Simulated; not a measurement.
What PBE and CCSD(T) cost for C2H10OSi

C2H10OSi has 14 atoms, and is taken here as neutral and with spin multiplicity 1. A run at the CCSD(T)/def2-TZVPP level (275 basis functions) finished in 33 s, on 8 threads of an AMD EPYC 9R45 (Zen 5).

Neighbour distances include: Si–O 1.84 Å, Si–C 2.21 Å, C–O 1.42 Å, Si–H 1.49 to 1.51 Å. The geometry comes from a search for a transition state. Single points, computed with an electronic-structure code. Each one ran with 8 threads of an AMD EPYC 9R45 (Zen 5).

Method     Basis                       Energy (hartree)  Correlation energy (hartree)  HOMO–LUMO gap (eV)  Wall time  Notes
LDA        def2-TZVPP (275 functions)  −444.43323        –                             –                   0.45 s
PBE-D4     def2-TZVPP (275 functions)  −446.58871        –                             –                   0.60 s
B97M-V     def2-TZVPP (275 functions)  −446.83487        –                             –                   1.9 s
r²SCAN-D4  def2-TZVPP (275 functions)  −446.81890        –                             –                   0.95 s
HF         STO-3G (34 functions)       −439.92034        –                             –                   0.10 s
B3LYP-D4   def2-TZVPP (275 functions)  −446.98099        –                             –                   0.70 s
PBE0-D4    def2-TZVPP (275 functions)  −446.63224        –                             7.60                0.80 s
ωB97M-V    def2-TZVPP (275 functions)  −446.81862        –                             –                   1.8 s
B2PLYP     def2-TZVPP (275 functions)  −446.67536        –                             –                   1.4 s      8 frozen orbitals
MP2        def2-QZVPP (541 functions)  −446.16546        −0.83239                      –                   6.0 s      8 frozen orbitals
RPA@PBE    def2-TZVPP (275 functions)  −446.59357        −1.33188                      –                   1.4 s      8 frozen orbitals
CCSD(T)    def2-TZVPP (275 functions)  −446.17605        −0.86006                      –                   33 s       8 frozen orbitals

At the same numerical settings on the same kind of machine, B2PLYP/def2-TZVPP took about 0.76 times as long as B97M-V/def2-TZVPP, RPA@PBE/def2-TZVPP about 0.76 times and CCSD(T)/def2-TZVPP about 18 times. A ratio under one can come from fewer iterations or a quieter host. No ratio to B97M-V/def2-TZVPP is drawn for B3LYP-D4/def2-TZVPP, PBE0-D4/def2-TZVPP or MP2/def2-QZVPP, because of different settings or a very short run.

The CCSD(T)/def2-TZVPP run was launched with:
    dft run in.yaml --threads 8 --pin off --events-out ev --progress --plain --max-ram 19148MiB

Each time is the wall time of a single run on a shared host, where other jobs can slow it. The program was a development build of December 2026, and later builds may differ in speed. Unless noted, its times include a search for a lower state from other starts. Results belong to these settings; their convergence is not shown here.
